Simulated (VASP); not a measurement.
What PBE and r²SCAN cost for Ge4S

The system is a crystal of composition Ge4S. A run at the r²SCAN level (5 atoms, 12×12×4 k mesh) finished in 16 min in VASP, with 1 MPI rank on an AMD EPYC (Zen 5).

Cell: 5 atoms, space group P-6m2, edges of 4.145, 4.145 and 8.562 Å, angles of 90°, 90° and 120°, 25.48 Å³ per atom. Single points with forces and stress, run with VASP 6.6.1. Settings: a 12×12×4 k mesh; no spin polarisation.

Method  Basis                  Gap (eV)  Pressure (GPa)  Largest force (eV/Å)  Wall time  Hardware
PBE     PAW (Ge_d, S), 520 eV  none      −0.2            0.017                 3.7 min    1 MPI rank, Intel Xeon Platinum 8259CL (Cascade Lake)
r²SCAN  PAW (Ge_d, S), 550 eV  none      −2.7            0.108                 16 min     1 MPI rank, AMD EPYC (Zen 5)

No ratio is drawn from the two times, since the runs differ in hardware and settings. The time of r²SCAN includes a first step with PBE, which took 3.0 min.

Each step of the r²SCAN run was launched with:
    mpirun -np 1 vasp_std > vasp.out

Times are wall-clock times, each measured once on a host shared with other jobs, which makes it rough. The results hold for the settings shown, and need not be converged.
